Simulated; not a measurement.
# What PBE and CCSD(T) cost for AlSiH3O

AlSiH3O (SMILES O=[SiH][AlH2]) has 6 atoms, and is taken here as neutral and with spin multiplicity 1. A run at the CCSD(T)/def2-TZVPP level (157 basis functions) needed 14 s, on 2 threads of an Arm Neoverse V2. Every run below took under a minute.

Neighbour distances: Al–Si 2.46 Å, Si–O 1.53 Å, Si–H 1.50 Å, Al–H 1.58 Å. Single points, computed with an electronic-structure code. Settings: def2-TZVPP (157 functions). Hardware for each run: 2 threads of an Arm Neoverse V2.
- PBE-D4: 1.2 s; energy −608.60972 hartree
- r²SCAN-D4: 2.5 s; energy −608.87968 hartree
- B3LYP-D4: 1.7 s; energy −609.02775 hartree
- PBE0-D4: 1.6 s; energy −608.65241 hartree, HOMO–LUMO gap 4.79 eV
- ωB97M-V: 6.0 s; energy −608.90580 hartree
- CCSD(T) (11 frozen orbitals): 14 s; energy −607.95863 hartree, correlation energy −0.47647 hartree

At the same numerical settings on the same kind of machine, r²SCAN-D4 took about 2.1 times as long as PBE-D4, ωB97M-V about 5.0 times and CCSD(T) about 11 times.

The CCSD(T) run was launched with `dft run in.yaml --threads 2 --pin off --events-out ev --progress --plain --max-ram 4352MiB`.

Each time is the wall time of a single run on a shared host, where other jobs can slow it. The times of the program are those of a development build of December 2026. Unless noted, its times include a search for a lower state from other starts. The results hold for the settings shown, and need not be converged.
